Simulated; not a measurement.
# How long does HSE06 take for ScPb31S32?

The system is a supercell of composition ScPb31S32 with a charge of −1 per cell. A run at the HSE06 level (64 atoms, 1×1×1 shifted k mesh) took 32 s, on one NVIDIA GB200 GPU and 8 threads of an Arm Neoverse V2.

Cell: 64 atoms, edges of 11.800 Å, angles of 90°, 25.67 Å³ per atom. Single point with forces, populations and analysis of states, computed with an electronic-structure code. Settings: plane waves to 420 eV with PAW; a 1×1×1 shifted k mesh; no spin polarisation; symmetry off. HSE06 took 32 s on one NVIDIA GB200 GPU and 8 threads of an Arm Neoverse V2. Result: largest force 0.045 eV/Å.

At one k point in this cell, the results of HSE06 may be off.

Starting cell: 64 atoms, edges of 11.800 Å, angles of 90°, 25.67 Å³ per atom. Its atoms' positions may differ from those above. Relaxation of the atoms, computed with an electronic-structure code. Further output: populations. Settings: plane waves to 420 eV with PAW; a 1×1×1 shifted k mesh; no spin polarisation; symmetry off. PBEsol took 6.9 s on one NVIDIA GB200 GPU and 8 threads of an Arm Neoverse V2. Result: gap 0.22 eV.

The HSE06 run was launched with `dft run in.yaml --threads 8 --pin off --max-ram 118750MiB --runs-dir r --events-out ev --progress --plain --backend cuda --devices 0, --max-vram 170GiB`.

Each time is the wall time of a single run on a shared host, where other jobs can slow it. Other jobs may have used the GPU too. The program was a development build of December 2026, and later builds may differ in speed. Gaps lie between the cell's highest filled and lowest empty level on the k mesh. Results belong to these settings; their convergence is not shown here.
